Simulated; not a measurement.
# C26H18F6: results and run times by method

C26H18F6 has 50 atoms, and is taken here with a charge of −1 and with spin multiplicity 2. A run at the PBE0-D4/def2-TZVP level (1100 basis functions) needed 20 s, on one NVIDIA H100 GPU and 2 threads of an AMD EPYC 7R13 (Zen 3). Every run below took under a minute.

Neighbour distances: C–F 1.35 to 1.36 Å, C–C 1.35 to 1.51 Å, C–H 1.10 Å. Single points, run with an electronic-structure code. Settings: def2-TZVP (1100 functions); unrestricted; no search from other starts; density fitting. Each one ran with one NVIDIA H100 GPU and 2 threads of an AMD EPYC 7R13 (Zen 3).

| Method | Energy (hartree) | Wall time | Notes |
| --- | --- | --- | --- |
| PBE-D4 | −1599.58543 | 13 s | started from an earlier run |
| PBE0-D4 | −1599.64117 | 20 s |  |

No ratio is drawn from the two times, since the runs differ in settings.

The PBE0-D4 run was launched with `dft run in.yaml --threads 2 --pin off --events-out ev --progress --plain --max-ram 32768MiB --backend cuda --devices 0, --max-vram 18GiB`.

Times are wall-clock times, each measured once on a host shared with other jobs, which makes it rough. Other jobs may have used the GPU too. The program was a development build of December 2026, and later builds may differ in speed. The results hold for the settings shown, and need not be converged.
